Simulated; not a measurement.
# How long does HSE06 take for Mo18PS35?

The system is a supercell of composition Mo18PS35 with a charge of +1 per cell. A run at the HSE06 level (54 atoms, 1×1×1 shifted k mesh) took 35 s, on one NVIDIA H100 GPU and 2 threads of an AMD EPYC 7R13 (Zen 3), building on an earlier run. Every run below took under a minute.

Cell: 54 atoms, edges of 9.367, 9.367 and 12.083 Å, angles of 90°, 90° and 120°, 17.00 Å³ per atom. Single points with forces, computed with an electronic-structure code. Settings: a 1×1×1 shifted k mesh; no spin polarisation. Hardware for each run: one NVIDIA H100 GPU and 2 threads of an AMD EPYC 7R13 (Zen 3).

| Method | Basis | Gap (eV) | Largest force (eV/Å) | Wall time | Notes |
| --- | --- | --- | --- | --- | --- |
| LDA | PAW (an earlier set), 420 eV | 0.24 | 0.397 | 12 s |  |
| PBE | PAW (an earlier set), 550 eV | 0.25 | 0.019 | 12 s |  |
| r²SCAN | PAW (an earlier set), 500 eV | 0.29 | 0.289 | 9.8 s |  |
| HSE06 | PAW (an earlier set), 420 eV | – | 0.702 | 35 s | started from an earlier run; also populations and analysis of states |

No ratio to PBE is drawn for r²SCAN or HSE06, since the runs differ in settings. At one k point in this cell, the results of HSE06 may be off.

Each time is the wall time of a single run on a host shared with other jobs, which makes it rough. Other jobs may have used the GPU too. The program was a development build of December 2026, and later builds may differ in speed. Gaps lie between the cell's highest filled and lowest empty level on the k mesh. The 1×1×1 mesh is coarse, and a denser one would cost more. Results belong to these settings; their convergence is not shown here.
